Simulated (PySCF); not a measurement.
# C2H10AsBO: results and run times by method

C2H10AsBO (SMILES COC[BH2-][AsH3+]) has 15 atoms, and is taken here as neutral and with spin multiplicity 1. An NMR calculation at the PBE0/pcSseg-1 level (159 basis functions) finished in 19 s in PySCF, on 1 thread of an Arm Neoverse V1.

Neighbour distances include: B–As 2.12 Å, C–O 1.40 to 1.41 Å, B–C 1.63 Å, As–H 1.49 Å. NMR calculations, run with PySCF 2.14.0 (with in-house routines). Settings: density fitting. Hardware for each run: 1 thread of an Arm Neoverse V1.
- B97-2 (pcSseg-1, 159 functions; continuum solvent, tetrahydrofuran): 18 s; mean C shielding 119.5 ppm, mean H shielding 28.57 ppm, HOMO–LUMO gap 7.31 eV
- PBE0 (pcSseg-1, 159 functions; also field gradients): 19 s; mean C shielding 119.7 ppm, mean H shielding 28.52 ppm, HOMO–LUMO gap 6.83 eV
- WP04 (3-21G, 78 functions; also field gradients): 8.0 s; mean C shielding 141.3 ppm, mean H shielding 30.23 ppm, HOMO–LUMO gap 5.84 eV

No ratio to B97-2/pcSseg-1 is drawn for PBE0/pcSseg-1 or WP04/3-21G, since the runs differ in settings.

Each time is the wall time of a single run on a shared host, where other jobs can slow it. Results belong to these settings; their convergence is not shown here.
